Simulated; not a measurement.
# Mg5Cd11O16 at 2 levels of theory: results, times and hardware

The system is a periodic cell of composition Mg5Cd11O16. A run at the HSE06 level (64 atoms, 1×1×1 k mesh) finished in 6.2 min, on 7 threads of an Arm Neoverse V2. Every run below took under ten minutes.

Cell: 64 atoms, edges of 9.153 Å, angles of 90°, 11.98 Å³ per atom. Single point with forces, populations and analysis of states, run with an electronic-structure code. Settings: plane waves to 420 eV with PAW; a 1×1×1 k mesh; no spin polarisation. HSE06 took 6.2 min on 7 threads of an Arm Neoverse V2. Result: gap 1.45 eV, largest force 0.110 eV/Å.

Starting cell: 64 atoms, space group P1, edges of 9.086 Å, angles of 90°, 11.72 Å³ per atom. Relaxation of the atoms and part of the cell, run with an electronic-structure code. Further output: populations. Settings: plane waves to 420 eV with PAW; a 1×1×1 shifted k mesh; no spin polarisation; symmetry off. PBEsol took 90 s on 7 threads of an Arm Neoverse V2. Result: relaxed volume 11.98 Å³/atom, gap 1.47 eV.

Times are wall-clock times, each measured once on a host shared with other jobs, which makes it rough. The times of the program are those of a development build of December 2026. Gaps are read on the k mesh, which can miss the band edges. The results hold for the settings shown, and need not be converged.
